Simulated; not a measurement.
# The cost of calculations on Ta7GeO20

The system is a supercell of composition Ta7GeO20 with a charge of −1 per cell. A run at the HSE06 level (28 atoms, 1×1×1 shifted k mesh) needed 13 s, on 8 threads of an AMD EPYC 9R45 (Zen 5), building on an earlier run.

Cell: 28 atoms, edges of 12.505, 6.727 and 13.272 Å, angles of 68.6°, 30.1° and 81.3°, 17.42 Å³ per atom. Single points with forces, run with an electronic-structure code. Settings: a 1×1×1 shifted k mesh; no spin polarisation. Hardware for each run: 8 threads of an AMD EPYC 9R45 (Zen 5).
- PBEsol (plane waves to 550 eV with PAW (an earlier set)): 1.9 s; gap 3.44 eV, largest force 0.017 eV/Å
- r²SCAN (plane waves to 500 eV with PAW (an earlier set)): 2.4 s; gap 3.91 eV, largest force 0.285 eV/Å
- HSE06 (plane waves to 420 eV with PAW (an earlier set); started from an earlier run; also populations and analysis of states): 13 s; gap 5.00 eV, largest force 0.306 eV/Å

No ratio to PBEsol is drawn for r²SCAN or HSE06, since the runs differ in settings.

The HSE06 run was launched with `dft run input.yaml --threads 8 --pin off --max-ram 19783MiB --backend cpu --events-out ev --progress --plain --runs-dir out`.

Times are wall-clock times, each measured once on a shared host, where other jobs can slow it. The times of the program are those of a development build of December 2026. Gaps lie between the cell's highest filled and lowest empty level on the k mesh. The 1×1×1 mesh is coarse, and a denser one would cost more. The results hold for the settings shown, and need not be converged.
